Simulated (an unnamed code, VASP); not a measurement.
# Timings for ZrHgS3: r²SCAN

The system is a periodic cell of composition ZrHgS3. A relaxation of cell and atoms at the r²SCAN+rVV10 level (10 atoms, 4×4×4 k mesh) needed 7.4 min in the unnamed code, on 4 threads of an Arm Neoverse V1.

Starting cell: 10 atoms, edges of 6.576, 6.575 and 7.074 Å, angles of 104.3°, 104.9° and 119.4°, 23.09 Å³ per atom. Relaxation of cell and atoms, computed with the unnamed code. Settings: plane waves to 500 eV with PAW; a 4×4×4 k mesh; no spin polarisation. r²SCAN+rVV10 took 7.4 min on 4 threads of an Arm Neoverse V1. Result: relaxed volume 23.40 Å³/atom, gap 0.91 eV.

The cell is the same as at the start above. Single point with forces, stress and fields on a grid, run with VASP 6.6.1. Settings: plane waves to 500 eV with PAW (Hg, S, Zr_sv); a 4×4×4 k mesh; no spin polarisation; PBEsol with 1 MPI rank on an Intel Xeon (Emerald Rapids). Result: gap 0.62 eV, pressure 0.2 GPa, largest force 0.047 eV/Å.

The r²SCAN+rVV10 run was launched with `dft run input.yaml --threads 4 --pin off --max-ram 4608MiB --backend cpu --events-out ev --progress --plain --runs-dir out`.

Each time is the wall time of a single run on a shared host, where other jobs can slow it. The unnamed code was a development build of December 2026, and later builds may differ in speed. Gaps are read on the k mesh, which can miss the band edges. Results belong to these settings; their convergence is not shown here.
